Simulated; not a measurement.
# Timings for Be2YbO3: PBE and r²SCAN

The system is a crystal of composition Be2YbO3. A run at the r²SCAN level (6 atoms, 12×6×6 k mesh) took 68 s, on 1 thread of an AMD EPYC 7R43 (Zen 3). Every run below took under five minutes.

Cell: 6 atoms, space group Amm2, edges of 2.770, 5.634 and 5.634 Å, angles of 83.9°, 90° and 90°, 14.57 Å³ per atom. Single points, run with an electronic-structure code. Settings: a 12×6×6 k mesh; no spin polarisation. Hardware for each run: 1 thread of an AMD EPYC 7R43 (Zen 3).
- PBE (plane waves to 420 eV with PAW; started from an earlier run; also analysis of states): 29 s; gap 0.26 eV
- r²SCAN (plane waves to 500 eV with PAW; also forces and stress): 68 s; gap 0.25 eV, pressure −2.6 GPa, largest force 0.048 eV/Å

No ratio is drawn from the two times, since the runs differ in settings.

The r²SCAN run was launched with `dft run input.yaml --threads 1 --pin off --max-ram 2560MiB --backend cpu --events-out ev --progress --plain --runs-dir out`.

Times are wall-clock times, each measured once on a host shared with other jobs, which makes it rough. The times of the program are those of a development build of December 2026. Gaps are read on the k mesh, which can miss the band edges. Results belong to these settings; their convergence is not shown here.
